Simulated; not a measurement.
Si16C14N: results and run times by method

The system is a supercell of composition Si16C14N with a charge of +1 per cell. A run at the HSE06 level (31 atoms, 1×1×1 shifted k mesh) needed 18 s, on one NVIDIA H100 GPU and 4 threads of an AMD EPYC 7R13 (Zen 3).

Cell: 31 atoms, edges of 6.156, 6.156 and 10.076 Å, angles of 90°, 90° and 120°, 10.67 Å³ per atom. Single points with forces, populations and analysis of states, run with an electronic-structure code. Settings: a 1×1×1 shifted k mesh; no spin polarisation; symmetry off.

Method  Basis        Gap (eV)  Largest force (eV/Å)  Wall time  Hardware
r²SCAN  PAW, 500 eV  1.64      0.199                 7.6 s      4 threads, AMD EPYC 7R13 (Zen 3)
HSE06   PAW, 420 eV  2.34      0.185                 18 s       1 × NVIDIA H100 + 4 threads, AMD EPYC 7R13 (Zen 3)

No ratio is drawn from the two times, since the runs differ in hardware and settings. At one k point in this cell, the results of HSE06 may be off.

The HSE06 run was launched with:
    dft run in.yaml --threads 4 --pin off --max-ram 61750MiB --runs-dir r --events-out ev --progress --plain --backend cuda --devices 0, --max-vram 37GiB

Each time is the wall time of a single run on a host shared with other jobs, which makes it rough. Other jobs may have used the GPU too. The times of the program are those of a development build of December 2026. Gaps lie between the cell's highest filled and lowest empty level on the k mesh. The 1×1×1 mesh is coarse, and a denser one would cost more. The results hold for the settings shown, and need not be converged.
